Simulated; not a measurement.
# Timings for TlInTe2: PBE and r²SCAN

The system is a crystal of composition TlInTe2. A run at the r²SCAN level (8 atoms, 6×4×4 k mesh) finished in 54 s, on 2 threads of an Arm Neoverse V1. Every run below took under five minutes.

Cell: 8 atoms, space group Pmmn, edges of 4.277, 6.599 and 9.339 Å, angles of 90°, 32.95 Å³ per atom. Single points with forces, stress and bands on a path, run with an electronic-structure code. Settings: a 6×4×4 k mesh; no spin polarisation. Each run used 2 threads of an Arm Neoverse V1.
- PBE (plane waves to 420 eV with PAW): 25 s; no gap, pressure 0.9 GPa, largest force 0.129 eV/Å
- r²SCAN (plane waves to 500 eV with PAW): 54 s; no gap, pressure 0.0 GPa, largest force 0.002 eV/Å

No cost ratio is given, since the runs differ in settings.

Starting cell: 8 atoms, space group Pmmn, edges of 4.266, 6.427 and 9.031 Å, angles of 90°, 30.95 Å³ per atom. Relaxation of cell and atoms, run with an electronic-structure code. Settings: plane waves to 500 eV with PAW; a 6×4×4 k mesh; no spin polarisation. r²SCAN+rVV10 took 2.6 min on 4 threads of an Arm Neoverse V1. Result: relaxed volume 31.93 Å³/atom, no gap.

The r²SCAN run was launched with `dft run input.yaml --threads 2 --pin off --max-ram 3686MiB --backend cpu --events-out ev --progress --plain --runs-dir out`.

Each time is the wall time of a single run on a shared host, where other jobs can slow it. The program was a development build of December 2026, and later builds may differ in speed. Results belong to these settings; their convergence is not shown here.
